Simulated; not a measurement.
Timings for ZnSi2H6O: PBE, CCSD(T) and more

ZnSi2H6O has 10 atoms, and is taken here as neutral and with spin multiplicity 1. A run at the CCSD(T)/def2-TZVPP level (263 basis functions) finished in 3.1 min, on 4 threads of an Arm Neoverse V1. Every run below took under five minutes.

Neighbour distances: Si–Si 2.34 Å, Si–O 1.65 Å, Si–H 1.49 Å, O–H 0.96 Å. No bond of normal length joins Si2H6O and Zn, which come within 2.91 Å. Single points, computed with an electronic-structure code. Each one ran with 4 threads of an Arm Neoverse V1.

Method     Basis                       Energy (hartree)  Correlation energy (hartree)  HOMO–LUMO gap (eV)  Dipole (D)  Wall time  Notes
PBE-D4     def2-TZVPP (263 functions)  −2436.64641       –                             4.27                1.66        3.1 s      also forces
r²SCAN-D4  def2-TZVPP (263 functions)  −2437.18419       –                             4.75                1.61        6.5 s      also forces
B3LYP-D4   def2-TZVPP (263 functions)  −2437.41721       –                             5.47                1.68        6.0 s      also forces
PBE0-D4    def2-TZVPP (263 functions)  −2436.72239       –                             5.70                –           3.9 s
ωB97X-V    def2-TZVPP (263 functions)  −2437.00409       –                             9.53                –           9.5 s
B2PLYP     def2-TZVPP (263 functions)  −2436.72218       –                             –                   –           7.0 s      20 frozen orbitals
MP2        def2-QZVPP (477 functions)  −2435.24791       −1.06802                      –                   –           24 s       20 frozen orbitals
CCSD(T)    def2-TZVPP (263 functions)  −2435.14679       −1.02907                      –                   –           3.1 min    20 frozen orbitals

At the same numerical settings on the same kind of machine, r²SCAN-D4/def2-TZVPP took about 2.1 times as long as PBE-D4/def2-TZVPP, and B3LYP-D4/def2-TZVPP about 2.0 times. No ratio to PBE-D4/def2-TZVPP is drawn for the other higher levels, since the runs differ in settings.

The CCSD(T)/def2-TZVPP run was launched with:
    dft run in.yaml --threads 4 --pin off --events-out ev --progress --plain --max-ram 10444MiB

Times are wall-clock times, each measured once on a host shared with other jobs, which makes it rough. The program was a development build of December 2026, and later builds may differ in speed. Unless noted, its times include a search for a lower state from other starts. The results hold for the settings shown, and need not be converged.
